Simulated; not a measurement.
# The cost of calculations on C6H4OTi

C6H4OTi has 12 atoms, and is taken here as neutral and with spin multiplicity 1. A run at the CCSD(T)/def2-SVP level (149 basis functions) took 1.8 min, on 2 threads of an Intel Xeon Platinum 8259CL (Cascade Lake).

Neighbour distances include: Ti–O 1.76 Å, Ti–C 1.95 to 2.11 Å, C–C 1.21 to 1.53 Å, Ti–H 1.70 Å. Single points, computed with an electronic-structure code. Each run used 2 threads of an Intel Xeon Platinum 8259CL (Cascade Lake).
- PBE0 (def2-SVPD, 209 functions; also forces): 20 s; energy −1154.69670 hartree, HOMO–LUMO gap 4.40 eV, dipole 3.20 D
- MP2 (def2-TZVPP, 337 functions; 12 frozen orbitals): 49 s; energy −1154.33538 hartree, correlation energy −1.59470 hartree
- CCSD(T) (def2-SVP, 149 functions; 12 frozen orbitals): 1.8 min; energy −1153.61737 hartree, correlation energy −1.35281 hartree

No ratio to PBE0/def2-SVPD is drawn for MP2/def2-TZVPP or CCSD(T)/def2-SVP, since the runs differ in settings.

Another geometry was used too. Neighbour distances include: Ti–O 1.71 Å, Ti–C 2.03 to 2.20 Å, C–C 1.20 to 1.57 Å, Ti–H 1.62 Å. Single point, run with an electronic-structure code. Settings: def2-SVP (149 functions); no search from other starts. r²SCAN-D4 took 6.3 s on 2 threads of an Intel Xeon Platinum 8259CL (Cascade Lake). Result: energy −1155.03990 hartree, HOMO–LUMO gap 2.61 eV.

The CCSD(T)/def2-SVP run was launched with `dft run input.yaml --threads 2 --pin off --max-ram 6090MiB --events-out events.jsonl --progress --plain --runs-dir runs`.

Times are wall-clock times, each measured once on a host shared with other jobs, which makes it rough. The times of the program are those of a development build of December 2026. Unless noted, its times include a search for a lower state from other starts. Results belong to these settings; their convergence is not shown here.
